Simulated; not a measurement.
# How long does CCSD(T) take for CH5FO2Si?

CH5FO2Si (SMILES O[SiH](O)CF) has 10 atoms, and is taken here as neutral and with spin multiplicity 1. A run at the CCSD(T)/def2-TZVPP level (236 basis functions) finished in 2.2 min, on 4 threads of an Arm Neoverse V1. Every run below took under five minutes.

Neighbour distances include: Si–O 1.63 to 1.64 Å, Si–C 1.89 Å, C–F 1.40 Å, Si–H 1.48 Å. Single points, run with an electronic-structure code. Each run used 4 threads of an Arm Neoverse V1.

| Method | Basis | Energy (hartree) | Correlation energy (hartree) | HOMO–LUMO gap (eV) | Dipole (D) | Wall time | Notes |
| --- | --- | --- | --- | --- | --- | --- | --- |
| PBE-D4 | def2-TZVPP (236 functions) | −580.67775 | – | 6.11 | 1.59 | 2.2 s | also forces |
| r²SCAN-D4 | def2-TZVPP (236 functions) | −580.97099 | – | 6.92 | 1.62 | 4.2 s | also forces |
| PBE0-D4 | def2-TZVPP (236 functions) | −580.71127 | – | 8.61 | – | 2.4 s |  |
| ωB97M-V | def2-TZVPP (236 functions) | −581.02487 | – | 12.62 | 1.63 | 9.5 s | also forces |
| ωB97X-V | def2-TZVPP (236 functions) | −580.99179 | – | 13.11 | – | 6.5 s |  |
| B2PLYP | def2-TZVPP (236 functions) | −580.83060 | – | – | – | 4.3 s | 9 frozen orbitals |
| MP2 | def2-QZVPP (448 functions) | −580.24751 | −1.10501 | – | – | 18 s | 9 frozen orbitals |
| CCSD(T) | def2-TZVPP (236 functions) | −580.20037 | −1.08109 | – | – | 2.2 min | 9 frozen orbitals |

On like hardware and at like settings, r²SCAN-D4/def2-TZVPP took about 1.9 times as long as PBE-D4/def2-TZVPP, and ωB97M-V/def2-TZVPP about 4.4 times. No ratio to PBE-D4/def2-TZVPP is drawn for the other higher levels, since the runs differ in settings.

The CCSD(T)/def2-TZVPP run was launched with `dft run in.yaml --threads 4 --pin off --events-out ev --progress --plain --max-ram 10444MiB`.

Times are wall-clock times, each measured once on a host shared with other jobs, which makes it rough. The times of the program are those of a development build of December 2026. Unless noted, its times include a search for a lower state from other starts. The results hold for the settings shown, and need not be converged.
